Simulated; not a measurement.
# Timings for C3H9GaGeO: r²SCAN, CCSD(T) and more

C3H9GaGeO has 15 atoms, and is taken here as neutral and with spin multiplicity 1. A run at the CCSD(T)/def2-SVP level (165 basis functions) finished in 3.8 min, on 2 threads of an Intel Xeon at 2.5 GHz (Skylake/Cascade Lake). Every run below took under five minutes.

Neighbour distances include: Ga–O 1.84 Å, Ge–C 1.97 Å, Ga–C 1.96 Å, C–O 1.35 Å. Single points, computed with an electronic-structure code. Each one ran with 2 threads of an Intel Xeon at 2.5 GHz (Skylake/Cascade Lake).
- MP2 (def2-TZVPP, 346 functions; 22 frozen orbitals): 66 s; energy −4193.62032 hartree, correlation energy −1.23197 hartree
- CCSD(T) (def2-SVP, 165 functions; 22 frozen orbitals): 3.8 min; energy −4192.77685 hartree, correlation energy −1.12356 hartree

No cost ratio is given, since the runs differ in settings.

Another geometry was used too. Neighbour distances include: Ga–O 1.74 Å, Ge–C 1.96 Å, Ga–C 2.04 Å, C–O 1.35 Å. Single point, computed with an electronic-structure code. Settings: def2-SVP (165 functions); no search from other starts. r²SCAN-D4 took 8.7 s on 2 threads of an Intel Xeon at 2.5 GHz (Skylake/Cascade Lake). Result: energy −4196.01621 hartree, HOMO–LUMO gap 4.06 eV.

The CCSD(T)/def2-SVP run was launched with `dft run input.yaml --threads 2 --pin off --max-ram 5220MiB --events-out events.jsonl --progress --plain --runs-dir runs`.

Times are wall-clock times, each measured once on a host shared with other jobs, which makes it rough. The program was a development build of December 2026, and later builds may differ in speed. Unless noted, its times include a search for a lower state from other starts. Results belong to these settings; their convergence is not shown here.
